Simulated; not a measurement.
# What LDA and r²SCAN cost for Pt20

The system is a slab of composition Pt20. A run at the r²SCAN level (20 atoms, 4×14×1 k mesh) took 8.4 min, on 4 threads of an Arm Neoverse V1.

Cell: 20 atoms, edges of 9.193, 2.772 and 26.358 Å, angles of 90°, 90° and 98.7°. Single points, run with an electronic-structure code. Settings: a 4×14×1 k mesh; no spin polarisation. Hardware for each run: 4 threads of an Arm Neoverse V1.

| Method | Basis | Gap (eV) | Wall time | Notes |
| --- | --- | --- | --- | --- |
| LDA | PAW, 420 eV | none | 2.8 min |  |
| r²SCAN | PAW, 500 eV | none | 8.4 min | also fields on a grid |

No cost ratio is given, since the runs differ in settings.

The r²SCAN run was launched with `dft run input.yaml --threads 4 --pin off --max-ram 11264MiB --backend cpu --events-out ev --progress --plain --runs-dir out`.

Each time is the wall time of a single run on a shared host, where other jobs can slow it. The times of the program are those of a development build of December 2026. The results hold for the settings shown, and need not be converged.
